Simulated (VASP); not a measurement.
# How long does r²SCAN take for Sc4BP3?

The system is a crystal of composition Sc4BP3. A run at the r²SCAN level (8 atoms, 8×8×4 k mesh) took 11 min in VASP, with 1 MPI rank on an AMD EPYC (Zen 5).

Cell: 8 atoms, space group P4/mmm, edges of 3.704, 3.704 and 10.431 Å, angles of 90°, 17.88 Å³ per atom. Single points with forces and stress, run with VASP 6.6.1. Settings: an 8×8×4 k mesh; no spin polarisation.

| Method | Basis | Gap (eV) | Pressure (GPa) | Largest force (eV/Å) | Wall time | Hardware |
| --- | --- | --- | --- | --- | --- | --- |
| PBE | PAW (B, P, Sc_sv), 520 eV | none | 0.2 | 0.002 | 4.3 min | 1 MPI rank, Intel Xeon Platinum 8259CL (Cascade Lake) |
| r²SCAN | PAW (B, P, Sc_sv), 550 eV | none | 0.8 | 0.021 | 11 min | 1 MPI rank, AMD EPYC (Zen 5) |

No cost ratio is given, since the runs differ in hardware and settings. The time of r²SCAN includes a first step with PBE, which took 3.0 min.

Each step of the r²SCAN run was launched with `mpirun -np 1 vasp_std > vasp.out`.

Times are wall-clock times, each measured once on a shared host, where other jobs can slow it. The results hold for the settings shown, and need not be converged.
